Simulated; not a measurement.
# How long does G₀W₀@PBE take for Be2TeS?

The system is a crystal of composition Be2TeS. A run at the G₀W₀@PBE level (4 atoms, 4×4×4 k mesh) finished in 2.4 min, on 2 threads of an Arm Neoverse V1. Every run below took under five minutes.

Cell: 4 atoms, space group R3m, edges of 6.466 Å, angles of 33.6°, 18.45 Å³ per atom. Single points, run with an electronic-structure code. Settings: no spin polarisation. Hardware for each run: 2 threads of an Arm Neoverse V1.

| Method | Basis | k mesh | Gap (eV) | Pressure (GPa) | Largest force (eV/Å) | Wall time | Notes |
| --- | --- | --- | --- | --- | --- | --- | --- |
| PBE | PAW, 420 eV | 8×8×8 | 1.45 | 0.3 | 0.024 | 7.9 s | also forces, stress and bands on a path |
| r²SCAN | PAW, 500 eV | 8×8×8 | 1.79 | 0.0 | 0.001 | 13 s | also forces, stress and bands on a path |
| HSE06 | PAW, 420 eV | 6×6×6 | 2.14 | −0.9 | 0.024 | 4.0 min | also forces, stress and bands on a path |
| PBE0 | PAW, 420 eV | 6×6×6 | 2.81 | −0.9 | 0.025 | 4.3 min | also forces, stress, bands on a path and fields on a grid |
| G₀W₀@PBE | PAW, 420 eV | 4×4×4 | 2.37 | – | – | 2.4 min | 220 empty bands; screening to 120 eV; contour deformation |

No ratio to PBE is drawn for the higher levels, since the runs differ in settings. The 2.37 eV of G₀W₀@PBE is a quasiparticle gap; its starting point has 1.45 eV.

Starting cell: 4 atoms, space group R3m, edges of 6.476 Å, angles of 33.6°, 18.52 Å³ per atom. Relaxation of cell and atoms, run with an electronic-structure code. Settings: plane waves to 500 eV with PAW; an 8×8×8 k mesh; no spin polarisation. r²SCAN took 42 s on 2 threads of an Arm Neoverse V1. Result: relaxed volume 18.45 Å³/atom, gap 1.79 eV.

The G₀W₀@PBE run was launched with `dft run input.yaml --threads 2 --pin off --max-ram 2211MiB --backend cpu --events-out ev --progress --plain --runs-dir out`.

Each time is the wall time of a single run on a shared host, where other jobs can slow it. The program was a development build of December 2026, and later builds may differ in speed. Gaps are read on the k mesh, which can miss the band edges. The results hold for the settings shown, and need not be converged.
